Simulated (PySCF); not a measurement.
# C4H3F7O: results and run times by method

C4H3F7O (SMILES OCC(F)(F)C(F)(F)C(F)(F)F) has 15 atoms, and is taken here as neutral and with spin multiplicity 1. An NMR calculation at the PBE0/pcSseg-1 level (219 basis functions) finished in 87 s in PySCF, on 1 thread of an AMD EPYC. Every run below took under five minutes.

Neighbour distances include: C–F 1.32 to 1.36 Å, C–O 1.39 Å, C–C 1.52 to 1.54 Å, O–H 0.96 Å. NMR calculation, run with PySCF 2.14.0 (with in-house routines). Settings: pcSseg-1 (219 functions); density fitting; continuum solvent, water. PBE0 took 87 s on 1 thread of an AMD EPYC. Result: mean C shielding 79.5 ppm, mean H shielding 27.87 ppm, HOMO–LUMO gap 9.76 eV.

Another geometry was used too. Neighbour distances include: C–F 1.29 to 1.32 Å, C–O 1.32 Å, C–C 1.57 to 1.73 Å, O–H 0.98 Å. Single point, computed with PySCF 2.14.0 (with in-house routines). Settings: ma-def2-SVP (231 functions); density fitting. ωB97X-D3(BJ) took 24 s on 1 thread of an Arm Neoverse V2. Result: energy −927.77962 hartree, HOMO–LUMO gap 11.76 eV, dipole 2.11 D.

Each time is the wall time of a single run on a host shared with other jobs, which makes it rough. The results hold for the settings shown, and need not be converged.
